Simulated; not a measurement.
Timings for CH9AlSi3: PBE, CCSD(T) and more

CH9AlSi3 (SMILES C1[SiH2][AlH][SiH2][SiH2]1) has 14 atoms, and is taken here as neutral and with spin multiplicity 1. A run at the CCSD(T)/def2-TZVPP level (325 basis functions) took 14 min, on 4 threads of an Arm Neoverse V2.

Neighbour distances include: Si–Si 2.35 Å, Al–Si 2.45 to 2.46 Å, Si–C 1.89 Å, Si–H 1.49 to 1.50 Å. Single points, run with an electronic-structure code. Each run used 4 threads of an Arm Neoverse V2.

Method     Basis                       Energy (hartree)  Correlation energy (hartree)  HOMO–LUMO gap (eV)  Dipole (D)  Wall time  Notes
PBE-D4     def2-TZVPP (325 functions)  −1153.83224       –                             2.63                0.64        4.2 s      also forces
r²SCAN-D4  def2-TZVPP (325 functions)  −1154.34162       –                             3.00                0.65        6.5 s      also forces
PBE0-D4    def2-TZVPP (325 functions)  −1153.95421       –                             4.32                –           4.9 s
ωB97M-V    def2-TZVPP (325 functions)  −1154.34630       –                             7.84                0.67        18 s       also forces
ωB97X-V    def2-TZVPP (325 functions)  −1154.28687       –                             8.34                –           13 s
B2PLYP     def2-TZVPP (325 functions)  −1153.94038       –                             –                   –           8.5 s      21 frozen orbitals
MP2        def2-QZVPP (607 functions)  −1152.56700       −0.66349                      –                   –           33 s       21 frozen orbitals
CCSD(T)    def2-TZVPP (325 functions)  −1152.59816       −0.72947                      –                   –           14 min     21 frozen orbitals

With matching settings and hardware, r²SCAN-D4/def2-TZVPP took about 1.5 times as long as PBE-D4/def2-TZVPP, and ωB97M-V/def2-TZVPP about 4.3 times. No ratio to PBE-D4/def2-TZVPP is drawn for the other higher levels, since the runs differ in settings.

The CCSD(T)/def2-TZVPP run was launched with:
    dft run in.yaml --threads 4 --pin off --events-out ev --progress --plain --max-ram 10444MiB

Times are wall-clock times, each measured once on a host shared with other jobs, which makes it rough. The program was a development build of December 2026, and later builds may differ in speed. Unless noted, its times include a search for a lower state from other starts. The results hold for the settings shown, and need not be converged.
